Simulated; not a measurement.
# Timings for Al3H3Br6: PBE, PBE0 and more

Al3H3Br6 has 12 atoms, and is taken here as neutral and with spin multiplicity 3, which need not be its ground state. A run at the PBE0-D4/def2-SVP level (261 basis functions) needed 1.9 min, on 4 threads of an Arm Neoverse V2.

Neighbour distances: Al–Br 2.25 Å, Al–H 1.70 to 1.71 Å. Single points, run with an electronic-structure code. Settings: def2-SVP (261 functions); unrestricted; no search from other starts. Each one ran with 4 threads of an Arm Neoverse V2.
- PBE-D4 (started from an earlier run): 60 s; energy −16169.47402 hartree
- r²SCAN-D4 (started from an earlier run): 2.9 min; energy −16172.08038 hartree
- PBE0-D4: 1.9 min; energy −16170.06420 hartree

No ratio to PBE-D4 is drawn for r²SCAN-D4 or PBE0-D4, because of different settings or a start from an earlier run.

The PBE0-D4 run was launched with `dft run in.yaml --threads 4 --pin off --events-out ev --progress --plain --max-ram 6963MiB`.

Times are wall-clock times, each measured once on a host shared with other jobs, which makes it rough. The times of the program are those of a development build of December 2026. The results hold for the settings shown, and need not be converged.
